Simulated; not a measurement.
The cost of calculations on C2BeSe2

C2BeSe2 has 5 atoms, and is taken here as neutral and with spin multiplicity 1. A run at the CCSD(T)/def2-SVP level (101 basis functions) needed 47 s, on 1 thread of an AMD EPYC (Zen 3). Every run below took under a minute.

Neighbour distances: C–Se 1.87 Å, Be–Se 2.14 Å, C–C 1.27 Å, Be–C 1.80 Å. Single points, run with an electronic-structure code. Each run used 1 thread of an AMD EPYC (Zen 3).

Method   Basis                       Energy (hartree)  Correlation energy (hartree)  HOMO–LUMO gap (eV)  Dipole (D)  Wall time  Notes
PBE0     def2-TZVPD (210 functions)  −4893.37036       –                             3.67                1.44        41 s       also forces
MP2      def2-TZVPP (177 functions)  −4890.93957       −0.90537                      –                   –           25 s       20 frozen orbitals
CCSD(T)  def2-SVP (101 functions)    −4890.10752       −0.78180                      –                   –           47 s       20 frozen orbitals

No ratio to PBE0/def2-TZVPD is drawn for MP2/def2-TZVPP or CCSD(T)/def2-SVP, since the runs differ in settings.

Another geometry was used too. Neighbour distances: C–Se 1.82 Å, Be–Se 2.12 Å, C–C 1.23 Å, Be–C 2.00 Å. Single point, run with an electronic-structure code. Settings: def2-SVP (101 functions); no search from other starts. r²SCAN-D4 took 8.4 s on 1 thread of an AMD EPYC (Zen 3). Result: energy −4893.29094 hartree.

The CCSD(T)/def2-SVP run was launched with:
    dft run input.yaml --threads 1 --pin off --max-ram 2610MiB --events-out events.jsonl --progress --plain --runs-dir runs

Times are wall-clock times, each measured once on a host shared with other jobs, which makes it rough. The program was a development build of December 2026, and later builds may differ in speed. Unless noted, its times include a search for a lower state from other starts. The results hold for the settings shown, and need not be converged.
